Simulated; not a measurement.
C2H8BN at 3 levels of theory: results, times and hardware

C2H8BN has 12 atoms, and is taken here with a charge of +1 and with spin multiplicity 2. A run at the PBE0-D4/def2-TZVP level (172 basis functions) took 6.0 s, on 4 threads of an Arm Neoverse V1, building on an earlier run. Every run below took under ten seconds.

Neighbour distances: B–N 1.40 Å, B–C 1.58 Å, N–H 1.01 Å, C–H 1.10 Å. Single points, computed with an electronic-structure code. Settings: def2-TZVP (172 functions); unrestricted; no search from other starts; started from an earlier run. Each one ran with 4 threads of an Arm Neoverse V1.

Method     Energy (hartree)  Wall time
PBE-D4     −160.16121        2.3 s
r²SCAN-D4  −160.28243        5.5 s
PBE0-D4    −160.17905        6.0 s

No ratio to PBE-D4 is drawn for r²SCAN-D4 or PBE0-D4, because of a start from an earlier run.

The PBE0-D4 run was launched with:
    dft run in.yaml --threads 4 --pin off --events-out ev --progress --plain --max-ram 3916MiB

Times are wall-clock times, each measured once on a host shared with other jobs, which makes it rough. The program was a development build of December 2026, and later builds may differ in speed. The results hold for the settings shown, and need not be converged.
